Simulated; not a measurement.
Timings for Cd4O3: PBE, RPA@PBE and more

Cd4O3 has 7 atoms, and is taken here with a charge of +1 and with spin multiplicity 2. A run at the RPA@PBE/def2-TZVP level (253 basis functions) needed 32 s, on 4 threads of an Arm Neoverse V1, building on an earlier run. Every run below took under a minute.

Neighbour distances: Cd–Cd 2.82 to 3.52 Å, Cd–O 2.23 Å, O–O 1.34 Å. Single points, run with an electronic-structure code. Settings: def2-TZVP (253 functions); unrestricted; no search from other starts; core potential; started from an earlier run. Each one ran with 4 threads of an Arm Neoverse V1.

Method     Energy (hartree)  Correlation energy (hartree)  Wall time  Notes
LDA        −893.77314        –                             3.9 s
PBE-D4     −896.31995        –                             10 s       also forces
r²SCAN-D4  −896.62010        –                             21 s
HSE06-D4   −896.22040        –                             27 s
PBE0-D4    −896.23206        –                             24 s
MP2        −894.46737        −2.70277                      27 s       3 frozen orbitals
RPA@PBE    −895.28233        −3.66176                      32 s       3 frozen orbitals

No ratio to PBE-D4 is drawn for the higher levels, since the runs differ in settings.

The RPA@PBE run was launched with:
    dft run in.yaml --threads 4 --pin off --events-out ev --progress --plain --max-ram 4787MiB

Each time is the wall time of a single run on a shared host, where other jobs can slow it. The program was a development build of December 2026, and later builds may differ in speed. Results belong to these settings; their convergence is not shown here.
